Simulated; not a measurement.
# Mo3Mn3B4 at 2 levels of theory: results, times and hardware

The system is a crystal of composition Mo3Mn3B4. A run at the r²SCAN level (10 atoms, 12×6×6 k mesh) took 5.9 min, on 2 threads of an Intel Xeon at 2.7 GHz.

Cell: 10 atoms, space group Amm2, edges of 3.135, 5.748 and 5.748 Å, angles of 90.1°, 90° and 90°, 10.36 Å³ per atom. Single points with forces, stress, Bader charges, populations and fields on a grid, run with an electronic-structure code. Settings: plane waves to 500 eV with PAW; a 12×6×6 k mesh; spin-polarised. Each one ran with 2 threads of an Intel Xeon at 2.7 GHz.
- PBE: 3.7 min; no gap, pressure −3.5 GPa, largest force 0.425 eV/Å, net moment 5.76 μB
- r²SCAN: 5.9 min; no gap, pressure −0.6 GPa, largest force 0.014 eV/Å, net moment 7.50 μB

No ratio is drawn from the two times, since the runs differ in settings.

The r²SCAN run was launched with `dft run input.yaml --threads 2 --pin off --max-ram 4096MiB --backend cpu --events-out ev --progress --plain --runs-dir out`.

Each time is the wall time of a single run on a shared host, where other jobs can slow it. The times of the program are those of a development build of December 2026. With spin, its times can include a search for a lower state. Some runs may not have reached the lowest state. Results belong to these settings; their convergence is not shown here.
